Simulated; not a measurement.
CH5AlBClO at 2 levels of theory: results, times and hardware

CH5AlBClO (SMILES CB(Cl)[O][AlH2]) has 10 atoms, and is taken here as neutral and with spin multiplicity 1. A geometry optimisation at the PBE0-D4/def2-TZVP level (197 basis functions) finished in 77 s, on 4 threads of an Arm Neoverse V2.

Neighbour distances at the start include: B–Cl 1.81 Å, Al–O 1.73 Å, B–O 1.34 Å, B–C 1.57 Å. Geometry optimisation, run with an electronic-structure code. Settings: def2-TZVP (197 functions). PBE0-D4 took 77 s on 4 threads of an Arm Neoverse V2. Result: energy −843.62342 hartree, dipole 2.07 D.

Neighbour distances at the start include: B–Cl 1.82 Å, Al–O 1.82 Å, B–O 1.47 Å, B–C 1.57 Å. Geometry optimisation, run with an electronic-structure code. Settings: def2-SVP (103 functions). PBE-D4 took 19 s on 4 threads of an Arm Neoverse V2. Result: energy −843.13310 hartree, dipole 1.41 D.

The PBE0-D4/def2-TZVP run was launched with:
    dft run in.yaml --threads 4 --pin off --events-out ev --progress --plain --max-ram 10444MiB

Times are wall-clock times, each measured once on a shared host, where other jobs can slow it. The times of the program are those of a development build of December 2026. Unless noted, its times include a search for a lower state from other starts. Results belong to these settings; their convergence is not shown here.
